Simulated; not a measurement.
# CH8AlB2N: results and run times by method

CH8AlB2N has 13 atoms, and is taken here as neutral and with spin multiplicity 1. A run at the CCSD(T)/def2-TZVPP level (278 basis functions) finished in 3.1 min, on 4 threads of an Arm Neoverse V1. Every run below took under five minutes.

Neighbour distances include: Al–C 2.25 Å, Al–B 2.16 Å, C–N 1.40 Å, B–N 1.39 Å. Single points, run with an electronic-structure code. Hardware for each run: 4 threads of an Arm Neoverse V1.

| Method | Basis | Energy (hartree) | Correlation energy (hartree) | HOMO–LUMO gap (eV) | Dipole (D) | Wall time | Notes |
| --- | --- | --- | --- | --- | --- | --- | --- |
| PBE-D4 | def2-TZVPP (278 functions) | −389.51049 | – | 3.38 | 0.73 | 3.2 s | also forces |
| r²SCAN-D4 | def2-TZVPP (278 functions) | −389.73817 | – | 3.77 | 0.66 | 6.0 s | also forces |
| PBE0-D4 | def2-TZVPP (278 functions) | −389.55889 | – | 5.17 | – | 3.5 s |  |
| ωB97M-V | def2-TZVPP (278 functions) | −389.75738 | – | 8.98 | 0.69 | 14 s | also forces |
| ωB97X-V | def2-TZVPP (278 functions) | −389.77567 | – | 9.31 | – | 9.5 s |  |
| B2PLYP | def2-TZVPP (278 functions) | −389.59985 | – | – | – | 6.5 s | 9 frozen orbitals |
| MP2 | def2-QZVPP (538 functions) | −389.05517 | −0.72820 | – | – | 32 s | 9 frozen orbitals |
| CCSD(T) | def2-TZVPP (278 functions) | −389.07996 | −0.76746 | – | – | 3.1 min | 9 frozen orbitals |

With matching settings and hardware, r²SCAN-D4/def2-TZVPP took about 1.9 times as long as PBE-D4/def2-TZVPP, and ωB97M-V/def2-TZVPP about 4.4 times. No ratio to PBE-D4/def2-TZVPP is drawn for the other higher levels, since the runs differ in settings.

The CCSD(T)/def2-TZVPP run was launched with `dft run in.yaml --threads 4 --pin off --events-out ev --progress --plain --max-ram 10444MiB`.

Each time is the wall time of a single run on a host shared with other jobs, which makes it rough. The times of the program are those of a development build of December 2026. Unless noted, its times include a search for a lower state from other starts. The results hold for the settings shown, and need not be converged.
